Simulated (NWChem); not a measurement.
# How long does B3LYP take for VF4?

VF4 (SMILES [F][V]([F])([F])[F]) has 5 atoms, and is taken here as neutral and with spin multiplicity 2. A run at the B3LYP/6-31G* level (99 basis functions) took 98 s in NWChem, on 1 thread of an AMD EPYC 7R43 (Zen 3). Every run below took under five minutes.

Neighbour distances: V–F 1.64 Å. Single points with forces, computed with NWChem 7.3.0. Settings: unrestricted. Each run used 1 thread of an AMD EPYC 7R43 (Zen 3).
- HF (STO-3G, 38 functions): 6.6 s; energy −1325.56509 hartree
- B3LYP (6-31G*, 99 functions; Cartesian functions): 98 s; energy −1343.48779 hartree

No cost ratio is given, since the runs differ in settings.

The B3LYP/6-31G* run was launched with `python run.py`.

Times are wall-clock times, each measured once on a host shared with other jobs, which makes it rough. Results belong to these settings; their convergence is not shown here.
